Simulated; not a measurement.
What PBE and B3LYP cost for Cu2Te2

Cu2Te2 has 4 atoms, and is taken here as neutral and with spin multiplicity 5, which need not be its ground state. A run at the B3LYP-D4/def2-TZVP level (190 basis functions) took 11 s, on 4 threads of an Intel Xeon Platinum 8581C (Emerald Rapids), building on an earlier run. Every run below took under a minute.

Neighbour distances: Te–Te 3.44 Å, Cu–Te 2.54 Å. Single points, computed with an electronic-structure code. Settings: def2-TZVP (190 functions); unrestricted; no search from other starts; core potential; started from an earlier run. Each one ran with 4 threads of an Intel Xeon Platinum 8581C (Emerald Rapids).

Method     Energy (hartree)  Wall time
PBE-D4     −3816.65907       4.2 s
r²SCAN-D4  −3817.32637       17 s
B3LYP-D4   −3817.40664       11 s
BHLYP-D4   −3816.87361       18 s
PBE0-D4    −3816.65786       26 s

No ratio to PBE-D4 is drawn for the higher levels, because of a start from an earlier run.

The B3LYP-D4 run was launched with:
    dft run in.yaml --threads 4 --pin off --events-out ev --progress --plain --max-ram 4787MiB

Times are wall-clock times, each measured once on a host shared with other jobs, which makes it rough. The program was a development build of December 2026, and later builds may differ in speed. Results belong to these settings; their convergence is not shown here.
